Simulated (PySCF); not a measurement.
# How long does MP2 take for C3H4NO?

C3H4NO (SMILES [N]=CC1CO1) has 9 atoms, and is taken here as neutral and with spin multiplicity 2. A run at the MP2/def2-SVP level (90 basis functions) needed 4.2 s in PySCF, on 1 thread of an Arm Neoverse V1. Every run below took under a minute.

Neighbour distances: C–O 1.40 to 1.41 Å, C–N 1.25 Å, C–C 1.47 to 1.49 Å, C–H 1.10 to 1.11 Å. Single point, computed with PySCF 2.14.0 (with in-house routines). Settings: def2-TZVP (179 functions); unrestricted; density fitting. ωB97X-D3(BJ) took 15 s on 1 thread of an Arm Neoverse V1. Result: energy −246.75925 hartree, dipole 2.57 D.

Another geometry was used too. Neighbour distances: C–O 1.39 Å, C–N 1.22 Å, C–C 1.47 to 1.50 Å, C–H 1.08 to 1.10 Å. Single point, computed with PySCF 2.14.0. Settings: def2-SVP (90 functions); unrestricted. MP2 (5 frozen orbitals) took 4.2 s on 1 thread of an Arm Neoverse V1. Result: energy −245.64834 hartree, correlation energy −0.69076 hartree.

The MP2/def2-SVP run was launched with `OMP_NUM_THREADS=1 python job.py`.

Times are wall-clock times, each measured once on a shared host, where other jobs can slow it. The results hold for the settings shown, and need not be converged.
